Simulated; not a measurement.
# Hf5: results and run times by method

Hf5 has 5 atoms, and is taken here as neutral and with spin multiplicity 1. A run at the CCSD(T)/def2-SVP level (160 basis functions) took 5.1 min, on 4 threads of an Arm Neoverse V2, building on an earlier run. Every run below took under ten minutes.

Neighbour distances: Hf–Hf 2.61 to 2.76 Å. Single points, computed with an electronic-structure code. Settings: no search from other starts; core potential; started from an earlier run. Each run used 4 threads of an Arm Neoverse V2.
- PBE-D4 (def2-TZVP, 200 functions; also forces): 5.5 s; energy −239.87896 hartree, HOMO–LUMO gap 0.24 eV, dipole 0.25 D
- r²SCAN-D4 (def2-TZVP, 200 functions): 17 s; energy −239.80024 hartree, HOMO–LUMO gap 0.27 eV
- HSE06-D4 (def2-TZVP, 200 functions): 21 s; energy −239.62772 hartree, HOMO–LUMO gap 0.42 eV
- PBE0-D4 (def2-TZVP, 200 functions): 36 s; energy −239.62481 hartree, HOMO–LUMO gap 1.05 eV
- ωB97M-V (def2-TZVP, 200 functions): 1.9 min; energy −239.21421 hartree, HOMO–LUMO gap 4.13 eV
- CCSD(T) (def2-SVP, 160 functions; no frozen orbitals): 5.1 min; energy −238.04009 hartree, correlation energy −1.31838 hartree

No ratio to PBE-D4/def2-TZVP is drawn for the higher levels, since the runs differ in settings. The T1 diagnostic reaches 0.059, so coupled cluster is less dependable here than usual.

The CCSD(T)/def2-SVP run was launched with `dft run in.yaml --threads 4 --pin off --events-out ev --progress --plain --max-ram 4787MiB`.

Each time is the wall time of a single run on a shared host, where other jobs can slow it. The times of the program are those of a development build of December 2026. Results belong to these settings; their convergence is not shown here.
